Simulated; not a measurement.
# How long does r²SCAN take for Ge3Si?

The system is a crystal of composition Ge3Si. A relaxation of cell and atoms at the r²SCAN level (4 atoms, 4×4×4 k mesh) needed 7.5 s, on 1 thread of an Intel Xeon 6975P-C (Granite Rapids).

Starting cell: 4 atoms, space group Pm-3m, edges of 4.053 Å, angles of 90°, 16.64 Å³ per atom. Relaxations of cell and atoms, computed with an electronic-structure code. Settings: a 4×4×4 k mesh; no spin polarisation.

| Method | Basis | Relaxed volume (Å³/atom) | Gap (eV) | Wall time | Hardware |
| --- | --- | --- | --- | --- | --- |
| PBE | PAW, 420 eV | 18.94 | none | 6.8 s | 1 thread, Intel Xeon Platinum 8259CL (Cascade Lake) |
| r²SCAN | PAW, 500 eV | 18.66 | none | 7.5 s | 1 thread, Intel Xeon 6975P-C (Granite Rapids) |

No cost ratio is given, since the runs differ in hardware and settings.

The r²SCAN run was launched with `dft run input.yaml --threads 1 --pin off --max-ram 2560MiB --backend cpu --events-out ev --progress --plain --runs-dir out`.

Times are wall-clock times, each measured once on a shared host, where other jobs can slow it. The program was a development build of December 2026, and later builds may differ in speed. Results belong to these settings; their convergence is not shown here.
